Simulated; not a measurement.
# The cost of calculations on C3H8Al

C3H8Al (SMILES C=[CH][AlH2-][CH3]) has 12 atoms, and is taken here with a charge of −1 and with spin multiplicity 3, which need not be its ground state. A run at the PBE0/def2-TZVPD level (226 basis functions) needed 13 s, on 4 threads of an Arm Neoverse N1. Every run below took under a minute.

Neighbour distances: Al–C 2.03 Å, C–C 1.35 Å, Al–H 1.65 Å, C–H 1.10 to 1.11 Å. Single point, run with an electronic-structure code. Settings: def2-TZVPD (226 functions); unrestricted. PBE0 took 13 s on 4 threads of an Arm Neoverse N1. Result: energy −361.20354 hartree.

Another geometry was used too. Neighbour distances: Al–C 2.04 to 2.05 Å, C–C 1.33 Å, Al–H 1.62 Å, C–H 1.08 to 1.10 Å. Single point, run with an electronic-structure code. Settings: def2-SVPD (148 functions); unrestricted; no search from other starts. r²SCAN-D4 took 6.0 s on 4 threads of an Arm Neoverse N1. Result: energy −361.15764 hartree.

The PBE0/def2-TZVPD run was launched with `dft run input.yaml --threads 4 --pin off --max-ram 7830MiB --events-out events.jsonl --progress --plain --runs-dir runs`.

Each time is the wall time of a single run on a shared host, where other jobs can slow it. The program was a development build of December 2026, and later builds may differ in speed. Unless noted, its times include a search for a lower state from other starts. Results belong to these settings; their convergence is not shown here.
